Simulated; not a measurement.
# What PBE and CCSD(T) cost for C3H9AlS3

C3H9AlS3 has 16 atoms, and is taken here with a charge of +1 and with spin multiplicity 2. A run at the CCSD(T)/def2-TZVPP level (387 basis functions) finished in 2.3 min, on one NVIDIA H100 GPU and 2 threads of an AMD EPYC 7R13 (Zen 3).

Neighbour distances: Al–S 2.17 Å, C–S 1.82 Å, C–H 1.09 Å. Single points, computed with an electronic-structure code. Settings: unrestricted. Hardware for each run: one NVIDIA H100 GPU and 2 threads of an AMD EPYC 7R13 (Zen 3).

| Method | Basis | Energy (hartree) | Correlation energy (hartree) | Wall time | Notes |
| --- | --- | --- | --- | --- | --- |
| PBE-D4 | def2-TZVPP (387 functions) | −1555.85661 | – | 32 s |  |
| r²SCAN-D4 | def2-TZVPP (387 functions) | −1556.47947 | – | 24 s |  |
| B3LYP-D4 | def2-TZVPP (387 functions) | −1556.75374 | – | 25 s |  |
| PBE0-D4 | def2-TZVPP (387 functions) | −1555.98247 | – | 26 s |  |
| ωB97M-V | def2-TZVPP (387 functions) | −1556.47793 | – | 41 s |  |
| B2PLYP | def2-TZVPP (387 functions) | −1556.02404 | – | 33 s | 23 frozen orbitals |
| MP2 | def2-QZVPP (721 functions) | −1554.49471 | −1.17139 | 26 s | 23 frozen orbitals |
| CCSD(T) | def2-TZVPP (387 functions) | −1554.51076 | −1.23342 | 2.3 min | 23 frozen orbitals |

No ratio to PBE-D4/def2-TZVPP is drawn for the higher levels, because of different settings or searches for a lower state.

The CCSD(T)/def2-TZVPP run was launched with `dft run in.yaml --threads 2 --pin off --events-out ev --progress --plain --max-ram 22528MiB --backend cuda --devices 0, --max-vram 18GiB`.

Each time is the wall time of a single run on a shared host, where other jobs can slow it. Other jobs may have used the GPU too. The times of the program are those of a development build of December 2026. Unless noted, its times include a search for a lower state from other starts. Results belong to these settings; their convergence is not shown here.
